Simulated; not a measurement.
# C7B2 at 3 levels of theory: results, times and hardware

C7B2 has 9 atoms, and is taken here as neutral and with spin multiplicity 3, which need not be its ground state. A run at the PBE0-D4/def2-TZVP level (279 basis functions) took 16 s, on 4 threads of an Intel Xeon 6975P-C (Granite Rapids). Every run below took under a minute.

Neighbour distances: C–C 1.24 to 1.38 Å, B–C 1.39 to 1.51 Å, B–B 1.87 Å. Single points, computed with an electronic-structure code. Settings: def2-TZVP (279 functions); unrestricted; no search from other starts. Hardware for each run: 4 threads of an Intel Xeon 6975P-C (Granite Rapids).
- PBE-D4 (started from an earlier run): 24 s; energy −315.75126 hartree
- r²SCAN-D4 (started from an earlier run): 14 s; energy −315.96222 hartree
- PBE0-D4: 16 s; energy −315.74204 hartree

No ratio to PBE-D4 is drawn for r²SCAN-D4 or PBE0-D4, because of different settings or a start from an earlier run.

The PBE0-D4 run was launched with `dft run in.yaml --threads 4 --pin off --events-out ev --progress --plain --max-ram 4787MiB`.

Each time is the wall time of a single run on a shared host, where other jobs can slow it. The times of the program are those of a development build of December 2026. Results belong to these settings; their convergence is not shown here.
